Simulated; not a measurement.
# C2H3OS at 6 levels of theory: results, times and hardware

C2H3OS has 7 atoms, and is taken here with a charge of +1 and with spin multiplicity 1. A run at the CCSD(T)/def2-TZVPP level (177 basis functions) took 31 s, on 2 threads of a virtual AMD Turin. Every run below took under a minute.

Neighbour distances include: S–O 1.63 Å, C–O 1.33 Å, C–C 1.19 Å, S–H 1.36 Å. Single points, computed with an electronic-structure code. Settings: def2-TZVPP (177 functions). Hardware for each run: 2 threads of a virtual AMD Turin.

| Method | Energy (hartree) | Correlation energy (hartree) | HOMO–LUMO gap (eV) | Wall time | Notes |
| --- | --- | --- | --- | --- | --- |
| PBE-D4 | −550.71147 | – | – | 1.9 s |  |
| r²SCAN-D4 | −550.93918 | – | – | 3.5 s |  |
| B3LYP-D4 | −551.07806 | – | – | 2.2 s |  |
| PBE0-D4 | −550.73859 | – | 4.32 | 2.5 s |  |
| ωB97M-V | −550.97634 | – | – | 4.6 s |  |
| CCSD(T) | −550.27974 | −0.76363 | – | 31 s | 8 frozen orbitals |

On like hardware and at like settings, r²SCAN-D4 took about 1.8 times as long as PBE-D4, ωB97M-V about 2.4 times and CCSD(T) about 16 times.

The CCSD(T) run was launched with `dft run in.yaml --threads 2 --pin off --events-out ev --progress --plain --max-ram 4352MiB`.

Each time is the wall time of a single run on a host shared with other jobs, which makes it rough. The times of the program are those of a development build of December 2026. Unless noted, its times include a search for a lower state from other starts. Results belong to these settings; their convergence is not shown here.
